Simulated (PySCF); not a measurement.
# C5H8OSe at 2 levels of theory: results, times and hardware

C5H8OSe (SMILES [SeH]C1CCC2OC12) has 15 atoms, and is taken here as neutral and with spin multiplicity 1. A run at the B3LYP/def2-SVP level (156 basis functions) needed 6.0 s in PySCF, on 1 thread of an AMD EPYC 9B45 (Zen 5). Every run below took under a minute.

Neighbour distances include: C–Se 1.98 Å, C–O 1.40 Å, C–C 1.46 to 1.54 Å, Se–H 1.44 Å. NMR calculation with field gradients and fields on a grid, computed with PySCF 2.14.0 (with in-house routines). Settings: pcSseg-1 (183 functions); density fitting. B97-2 took 27 s on 1 thread of an AMD EPYC 9B45 (Zen 5). Result: mean C shielding 139.7 ppm, mean H shielding 29.45 ppm, HOMO–LUMO gap 6.44 eV.

The geometry is the same as above. Single point, run with PySCF 2.14.0 (with in-house routines). Settings: def2-SVP (156 functions); density fitting. B3LYP took 6.0 s on 1 thread of an AMD EPYC 9B45 (Zen 5). Result: energy −2671.61936 hartree, HOMO–LUMO gap 6.32 eV, dipole 2.43 D.

Each time is the wall time of a single run on a shared host, where other jobs can slow it. The results hold for the settings shown, and need not be converged.
